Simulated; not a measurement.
# Timings for Si2HOF2: r²SCAN, MP2 and more

Si2HOF2 (SMILES F[Si]O[SiH+]F) has 6 atoms, and is taken here with a charge of +1 and with spin multiplicity 1. A run at the MP2/def2-TZVPP level (191 basis functions) needed 2.8 s, on 2 threads of an Intel Xeon 6975P-C (Granite Rapids). Every run below took under ten seconds.

Neighbour distances: Si–F 1.56 to 1.60 Å, Si–O 1.55 to 1.80 Å, Si–H 1.46 Å. Single points, run with an electronic-structure code. Hardware for each run: 2 threads of an Intel Xeon 6975P-C (Granite Rapids).

| Method | Basis | Energy (hartree) | Correlation energy (hartree) | HOMO–LUMO gap (eV) | Wall time | Notes |
| --- | --- | --- | --- | --- | --- | --- |
| PBE0 | def2-TZVPD (215 functions) | −853.99063 | – | 5.59 | 4.8 s | also forces |
| MP2 | def2-TZVPP (191 functions) | −853.15276 | −0.91512 | – | 2.8 s | 13 frozen orbitals |
| CCSD(T) | def2-SVP (83 functions) | −852.39991 | −0.74162 | – | 2.5 s | 13 frozen orbitals |

No ratio to PBE0/def2-TZVPD is drawn for MP2/def2-TZVPP or CCSD(T)/def2-SVP, since the runs differ in settings.

Another geometry was used too. Neighbour distances: Si–F 1.56 to 1.60 Å, Si–O 1.54 to 1.76 Å, Si–H 1.43 Å. Single point, computed with an electronic-structure code. Settings: def2-SVP (83 functions); no search from other starts. r²SCAN-D4 took 0.72 s on 2 threads of an Intel Xeon 6975P-C (Granite Rapids). Result: energy −853.76300 hartree, HOMO–LUMO gap 3.85 eV.

The MP2/def2-TZVPP run was launched with `dft run input.yaml --threads 2 --pin off --max-ram 4350MiB --events-out events.jsonl --progress --plain --runs-dir runs`.

Times are wall-clock times, each measured once on a shared host, where other jobs can slow it. The program was a development build of December 2026, and later builds may differ in speed. Unless noted, its times include a search for a lower state from other starts. The results hold for the settings shown, and need not be converged.
